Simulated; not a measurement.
C5H3ClF3N: results and run times by method

C5H3ClF3N (SMILES FC(F)(F)n1ccc(Cl)c1) has 13 atoms, and is taken here as neutral and with spin multiplicity 1. A run at the CCSD(T)/def2-SVP level (159 basis functions) needed 3.9 min, on 2 threads of an Intel Xeon at 2.5 GHz (Skylake/Cascade Lake). Every run below took under five minutes.

Neighbour distances include: C–Cl 1.71 Å, C–F 1.33 Å, C–N 1.38 to 1.42 Å, C–C 1.37 to 1.43 Å. Single points, run with an electronic-structure code. Each one ran with 2 threads of an Intel Xeon at 2.5 GHz (Skylake/Cascade Lake).

Method   Basis                       Energy (hartree)  Correlation energy (hartree)  Wall time  Notes
MP2      def2-TZVPP (363 functions)  −1005.48874       −1.91124                      60 s       14 frozen orbitals
CCSD(T)  def2-SVP (159 functions)    −1004.35090       −1.57756                      3.9 min    14 frozen orbitals

No ratio is drawn from the two times, since the runs differ in settings.

Another geometry was used too. Neighbour distances include: C–Cl 1.71 Å, C–F 1.33 to 1.35 Å, C–N 1.38 to 1.40 Å, C–C 1.36 to 1.42 Å. Single point, run with an electronic-structure code. Settings: def2-SVP (159 functions); no search from other starts. r²SCAN-D4 took 7.5 s on 2 threads of an Intel Xeon at 2.5 GHz (Skylake/Cascade Lake). Result: energy −1005.97223 hartree, HOMO–LUMO gap 5.03 eV.

The CCSD(T)/def2-SVP run was launched with:
    dft run input.yaml --threads 2 --pin off --max-ram 5220MiB --events-out events.jsonl --progress --plain --runs-dir runs

Each time is the wall time of a single run on a shared host, where other jobs can slow it. The program was a development build of December 2026, and later builds may differ in speed. Unless noted, its times include a search for a lower state from other starts. The results hold for the settings shown, and need not be converged.
